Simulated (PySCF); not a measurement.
# How long does B3LYP take for C7H14F2?

C7H14F2 (SMILES CC(C)C(C)CC(F)F) has 23 atoms, and is taken here as neutral and with spin multiplicity 1. A run at the B3LYP/def2-SVP level (196 basis functions) needed 14 s in PySCF, on 1 thread of an Arm Neoverse V1. Every run below took under a minute.

Neighbour distances: C–F 1.36 Å, C–C 1.52 to 1.54 Å, C–H 1.09 to 1.10 Å. NMR calculation with field gradients, run with PySCF 2.14.0 (with in-house routines). Settings: 6-31G* (154 functions); density fitting. ωB97X-D took 31 s on 1 thread of an Arm Neoverse V1. Result: mean C shielding 156.8 ppm, mean H shielding 30.92 ppm, HOMO–LUMO gap 14.72 eV.

The geometry is the same as above. Single point, computed with PySCF 2.14.0 (with in-house routines). Settings: def2-SVP (196 functions); density fitting. B3LYP took 14 s on 1 thread of an Arm Neoverse V1. Result: energy −474.51780 hartree, HOMO–LUMO gap 9.76 eV, dipole 2.27 D.

Each time is the wall time of a single run on a shared host, where other jobs can slow it. The results hold for the settings shown, and need not be converged.
